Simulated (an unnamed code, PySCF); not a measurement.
C4H9Al: OPBE and PBE0

C4H9Al (SMILES C=C[CH2][AlH][CH3]) has 14 atoms, and is taken here as neutral and with spin multiplicity 1. A geometry optimisation at the PBE0-D4/def2-TZVP level (215 basis functions) needed 2.2 min in the unnamed code, on 4 threads of an Intel Xeon Platinum 8488C (Sapphire Rapids).

Neighbour distances at the start: Al–C 1.96 to 1.99 Å, C–C 1.35 to 1.49 Å, Al–H 1.61 Å, C–H 1.10 to 1.12 Å. Geometry optimisation, run with the unnamed code. Settings: def2-TZVP (215 functions). PBE0-D4 took 2.2 min on 4 threads of an Intel Xeon Platinum 8488C (Sapphire Rapids). Result: energy −400.00978 hartree, dipole 1.31 D.

Another geometry was used too. Neighbour distances: Al–C 1.99 to 2.02 Å, C–C 1.33 to 1.49 Å, Al–H 1.55 Å, C–H 1.08 to 1.10 Å. NMR calculation, computed with PySCF 2.14.0 (with in-house routines). Settings: pcSseg-1 (137 functions); density fitting; OPBE. Result: mean C shielding 119.0 ppm, mean H shielding 28.71 ppm, HOMO–LUMO gap 3.67 eV.

The PBE0-D4/def2-TZVP run was launched with:
    dft run in.yaml --threads 4 --pin off --events-out ev --progress --plain --max-ram 10444MiB

Times are wall-clock times, each measured once on a shared host, where other jobs can slow it. The unnamed code was a development build of December 2026, and later builds may differ in speed. Unless noted, its times include a search for a lower state from other starts. Results belong to these settings; their convergence is not shown here.
